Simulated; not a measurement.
C4H7Al: results and run times by method

C4H7Al (SMILES C#[C][AlH][CH2]C) has 12 atoms, and is taken here as neutral and with spin multiplicity 1. A run at the CCSD(T)/def2-TZVPP level (264 basis functions) took 2.6 min, on 4 threads of an Arm Neoverse V1. Every run below took under five minutes.

Neighbour distances: Al–C 1.91 to 1.95 Å, C–C 1.21 to 1.53 Å, Al–H 1.58 Å, C–H 1.07 to 1.10 Å. Single points, run with an electronic-structure code. Hardware for each run: 4 threads of an Arm Neoverse V1.

Method     Basis                       Energy (hartree)  Correlation energy (hartree)  HOMO–LUMO gap (eV)  Dipole (D)  Wall time  Notes
PBE-D4     def2-TZVPP (264 functions)  −398.71706        –                             4.06                0.73        2.8 s      also forces
r²SCAN-D4  def2-TZVPP (264 functions)  −398.94388        –                             4.57                0.72        5.5 s      also forces
B3LYP-D4   def2-TZVPP (264 functions)  −399.11801        –                             5.66                0.67        5.5 s      also forces
PBE0-D4    def2-TZVPP (264 functions)  −398.76086        –                             6.07                –           3.0 s
ωB97X-V    def2-TZVPP (264 functions)  −398.98350        –                             10.35               –           8.5 s
B2PLYP     def2-TZVPP (264 functions)  −398.81037        –                             –                   –           6.0 s      9 frozen orbitals
MP2        def2-QZVPP (508 functions)  −398.26877        −0.77581                      –                   –           25 s       9 frozen orbitals
CCSD(T)    def2-TZVPP (264 functions)  −398.28611        −0.80703                      –                   –           2.6 min    9 frozen orbitals

With matching settings and hardware, r²SCAN-D4/def2-TZVPP took about 2.0 times as long as PBE-D4/def2-TZVPP, and B3LYP-D4/def2-TZVPP about 2.0 times. No ratio to PBE-D4/def2-TZVPP is drawn for the other higher levels, since the runs differ in settings.

The CCSD(T)/def2-TZVPP run was launched with:
    dft run in.yaml --threads 4 --pin off --events-out ev --progress --plain --max-ram 10444MiB

Times are wall-clock times, each measured once on a host shared with other jobs, which makes it rough. The program was a development build of December 2026, and later builds may differ in speed. Unless noted, its times include a search for a lower state from other starts. Results belong to these settings; their convergence is not shown here.
